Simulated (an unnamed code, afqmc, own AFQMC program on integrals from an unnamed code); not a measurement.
# Si2H2 at 16 levels of theory: results, times and hardware

Si2H2 has 4 atoms, and is taken here as neutral and with spin multiplicity 1. A run at the CCSD(T)/def2-QZVPP level (200 basis functions) took 7.0 s in the unnamed code, on one NVIDIA H100 GPU and 2 threads of an AMD EPYC 7R13 (Zen 3).

Neighbour distances: Si–Si 2.10 Å, Si–H 1.49 to 1.72 Å. Single points, computed with the unnamed code.

| Method | Basis | Energy (hartree) | Correlation energy (hartree) | Wall time | Hardware | Notes |
| --- | --- | --- | --- | --- | --- | --- |
| PBE | cc-pVTZ (96 functions) | −579.80775 | – | 2.4 s | 1 thread, AMD EPYC 7R13 (Zen 3) | unrestricted |
| B97M-V | cc-pVTZ (96 functions) | −579.96112 | – | 6.0 s | 1 thread, AMD EPYC 7R13 (Zen 3) | unrestricted |
| r²SCAN | cc-pVTZ (96 functions) | −580.04681 | – | 6.0 s | 1 thread, AMD EPYC 7R13 (Zen 3) | unrestricted |
| HF | cc-pVTZ (96 functions) | −578.93043 | – | 4.1 s | 1 thread, AMD EPYC 7R13 (Zen 3) | unrestricted |
| B3LYP | cc-pVTZ (96 functions) | −580.14185 | – | 2.0 s | 1 thread, AMD EPYC 7R13 (Zen 3) | unrestricted |
| PBE0 | cc-pVTZ (96 functions) | −579.85573 | – | 2.4 s | 1 thread, AMD EPYC 7R13 (Zen 3) | unrestricted |
| ωB97M-V | cc-pVTZ (96 functions) | −580.05502 | – | 8.0 s | 1 thread, AMD EPYC 7R13 (Zen 3) | unrestricted |
| B2PLYP | cc-pVTZ (96 functions) | −579.85789 | – | 6.0 s | 1 thread, AMD EPYC 7R13 (Zen 3) | 10 frozen orbitals; unrestricted |
| RPA@PBE | cc-pVTZ (96 functions) | −579.34376 | −0.43948 | 2.4 s | 1 thread, AMD EPYC 7R13 (Zen 3) | 10 frozen orbitals; unrestricted |
| CCSD(T) | cc-pVTZ (96 functions) | −579.20609 | −0.27772 | 1.8 s | 1 thread, AMD EPYC 7R13 (Zen 3) | 10 frozen orbitals |
| CCSD(T) | def2-QZVPP (200 functions) | −579.22791 | −0.29098 | 7.0 s | 1 × NVIDIA H100 + 2 threads, AMD EPYC 7R13 (Zen 3) | 10 frozen orbitals |
| CCSDT(Q) | cc-pVDZ (46 functions) | −579.14302 | −0.23712 | 3.8 s | 1 thread, AMD EPYC 7R13 (Zen 3) | 10 frozen orbitals |
| CCSDTQ | 6-31G (30 functions) | −578.95094 | −0.14360 | 12 s | 1 thread, AMD EPYC 7R13 (Zen 3) | 10 frozen orbitals |
| full CI | 6-31G (30 functions) | −578.95102 | – | 27 s | 1 × NVIDIA H100 + 2 threads, AMD EPYC 7R13 (Zen 3) | 10 frozen orbitals |

No ratio to PBE/cc-pVTZ is drawn for the higher levels, because of different hardware or settings or searches for a lower state. ⟨S²⟩ of the unrestricted determinant reaches 0.35, against 0.00 for a pure spin state.

The geometry is the same as above. Single point, run with afqmc (an in-house AFQMC program). Settings: cc-pVDZ (46 functions); unrestricted; 10 correlated electrons; integrals made beforehand; AFQMC/HF (phaseless, with the HF trial state; statistical error 1.73 millihartree) on 1 thread of an Arm Neoverse N1. Result: energy −579.14192 hartree.

Neighbour distances at the start: Si–Si 2.13 Å, Si–H 1.51 to 1.75 Å. Geometry optimisations, run with the unnamed code. Settings: def2-TZVP (86 functions).

| Method | Energy (hartree) | Correlation energy (hartree) | Dipole (D) | Wall time | Hardware |
| --- | --- | --- | --- | --- | --- |
| PBE0-D4 | −579.85113 | – | 0.98 | 6.9 s | 1 thread, AMD EPYC 7R43 (Zen 3) |
| MP2 | −579.14299 | −0.22386 | – | 14 s | 1 thread, Arm Neoverse N1 |

No cost ratio is given, since the runs differ in hardware.

The CCSD(T)/def2-QZVPP run was launched with `dft run in.yaml --threads 2 --pin off --events-out ev --progress --plain --max-ram 24576MiB --backend cuda --devices 0, --max-vram 18GiB`.

Times are wall-clock times, each measured once on a host shared with other jobs, which makes it rough. Other jobs may have used the GPU too. The unnamed code was a development build of December 2026, and later builds may differ in speed. Unless noted, its times include a search for a lower state from other starts. Results belong to these settings; their convergence is not shown here.
